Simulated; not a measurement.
# Timings for C2H6F2Ge: PBE, CCSD(T) and more

C2H6F2Ge (SMILES [CH3][GeH2][CH](F)F) has 11 atoms, and is taken here as neutral and with spin multiplicity 1. A run at the CCSD(T)/def2-TZVPP level (256 basis functions) took 5.2 min, on 4 threads of an Arm Neoverse V2.

Neighbour distances: Ge–C 1.95 to 2.00 Å, C–F 1.36 to 1.37 Å, Ge–H 1.54 Å, C–H 1.09 to 1.10 Å. Single points, computed with an electronic-structure code. Hardware for each run: 4 threads of an Arm Neoverse V2.

| Method | Basis | Energy (hartree) | Correlation energy (hartree) | HOMO–LUMO gap (eV) | Dipole (D) | Wall time | Notes |
| --- | --- | --- | --- | --- | --- | --- | --- |
| PBE-D4 | def2-TZVPP (256 functions) | −2356.01232 | – | 6.64 | 2.19 | 2.9 s | also forces |
| r²SCAN-D4 | def2-TZVPP (256 functions) | −2356.48408 | – | 7.44 | 2.30 | 4.7 s | also forces |
| B3LYP-D4 | def2-TZVPP (256 functions) | −2356.68637 | – | 8.43 | 2.39 | 4.5 s | also forces |
| PBE0-D4 | def2-TZVPP (256 functions) | −2356.07783 | – | 8.93 | – | 3.0 s |  |
| ωB97X-V | def2-TZVPP (256 functions) | −2356.34456 | – | 13.22 | – | 8.0 s |  |
| B2PLYP | def2-TZVPP (256 functions) | −2356.07096 | – | – | – | 5.5 s | 13 frozen orbitals |
| MP2 | def2-QZVPP (497 functions) | −2355.07354 | −1.43903 | – | – | 29 s | 13 frozen orbitals |
| CCSD(T) | def2-TZVPP (256 functions) | −2354.75357 | −1.17326 | – | – | 5.2 min | 13 frozen orbitals |

With matching settings and hardware, r²SCAN-D4/def2-TZVPP took about 1.7 times as long as PBE-D4/def2-TZVPP, and B3LYP-D4/def2-TZVPP about 1.6 times. No ratio to PBE-D4/def2-TZVPP is drawn for the other higher levels, since the runs differ in settings.

The CCSD(T)/def2-TZVPP run was launched with `dft run in.yaml --threads 4 --pin off --events-out ev --progress --plain --max-ram 10444MiB`.

Times are wall-clock times, each measured once on a host shared with other jobs, which makes it rough. The times of the program are those of a development build of December 2026. Unless noted, its times include a search for a lower state from other starts. The results hold for the settings shown, and need not be converged.
